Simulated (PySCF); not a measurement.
# C7H11BO2: results and run times by method

C7H11BO2 (SMILES OB(O)C1=CC2CCC1C2) has 21 atoms, and is taken here as neutral and with spin multiplicity 1. A run at the PBE0/def2-SVP level (195 basis functions) needed 17 s in PySCF, on 1 thread of an Intel Xeon at 2.6 GHz. Every run below took under a minute.

Neighbour distances include: B–O 1.36 Å, C–C 1.34 to 1.55 Å, B–C 1.57 Å, O–H 0.96 Å. Single point, run with PySCF 2.14.0 (with in-house routines). Settings: def2-SVP (195 functions); density fitting. PBE0 took 17 s on 1 thread of an Intel Xeon at 2.6 GHz. Result: energy −447.91444 hartree, HOMO–LUMO gap 6.68 eV, dipole 3.13 D.

The geometry is the same as above. NMR calculation, run with PySCF 2.14.0 (with in-house routines). Settings: 6-31G* (162 functions); density fitting. KT2 took 48 s on 1 thread of an Intel Xeon at 2.6 GHz. Result: mean C shielding 130.7 ppm, mean H shielding 29.79 ppm, HOMO–LUMO gap 4.64 eV.

Times are wall-clock times, each measured once on a host shared with other jobs, which makes it rough. The results hold for the settings shown, and need not be converged.
